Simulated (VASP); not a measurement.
# The cost of calculations on Ni2O2

The system is a slab of composition Ni2O2. A run at the r²SCAN level (4 atoms, 12×12×1 k mesh) finished in 54 min in VASP, with 1 MPI rank on an Intel Xeon (Emerald Rapids).

Cell: 4 atoms, edges of 3.576, 3.576 and 30.000 Å, angles of 90°. Single points with forces, stress and populations, run with VASP 6.6.1. Settings: spin-polarised.

| Method | Basis | k mesh | Gap (eV) | Largest force (eV/Å) | Net moment (μB) | Wall time | Hardware | Notes |
| --- | --- | --- | --- | --- | --- | --- | --- | --- |
| PBE-D3(BJ) | PAW (Ni, O), 520 eV | 6×6×1 | 0.04 | 0.033 | 4.00 | 6.1 min | 1 MPI rank, AMD EPYC (Zen 5) |  |
| PBEsol-D3(BJ) | PAW (Ni, O), 520 eV | 12×12×1 | 0.07 | 0.337 | 4.00 | 14 min | 1 MPI rank, Intel Xeon (Emerald Rapids) |  |
| r²SCAN | PAW (Ni, O), 580 eV | 12×12×1 | none | 0.515 | 4.00 | 54 min | 1 MPI rank, Intel Xeon (Emerald Rapids) | also fields on a grid |

No ratio to PBE-D3(BJ) is drawn for r²SCAN, since the runs differ in hardware and settings. The time of r²SCAN includes a first step with PBE, which took 18 min.

Each step of the r²SCAN run was launched with `mpirun -np 1 vasp_std > vasp.out`.

Times are wall-clock times, each measured once on a host shared with other jobs, which makes it rough. Gaps lie between the cell's highest filled and lowest empty level on the k mesh. The results hold for the settings shown, and need not be converged.
